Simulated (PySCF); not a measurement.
# C5H9FOS at 2 levels of theory: results, times and hardware

C5H9FOS (SMILES C=CCC(F)S(C)=O) has 17 atoms, and is taken here as neutral and with spin multiplicity 1. An NMR calculation at the PBE0/3-21G level (94 basis functions) finished in 19 s in PySCF, on 1 thread of an Arm Neoverse V1.

Neighbour distances include: S–O 1.46 Å, C–S 1.84 to 1.89 Å, C–F 1.37 Å, C–C 1.32 to 1.52 Å. NMR calculations, computed with PySCF 2.14.0 (with in-house routines). Settings: density fitting. Each one ran with 1 thread of an Arm Neoverse V1.

| Method | Basis | Mean C shielding (ppm) | Mean H shielding (ppm) | HOMO–LUMO gap (eV) | Wall time | Notes |
| --- | --- | --- | --- | --- | --- | --- |
| KT3 | IGLO-II (243 functions) | 103.2 | 28.34 | 4.71 | 59 s | also field gradients and a triplet excitation |
| PBE0 | 3-21G (94 functions) | 128.4 | 29.24 | 6.70 | 19 s |  |

No ratio is drawn from the two times, since the runs differ in settings.

Each time is the wall time of a single run on a host shared with other jobs, which makes it rough. The results hold for the settings shown, and need not be converged.
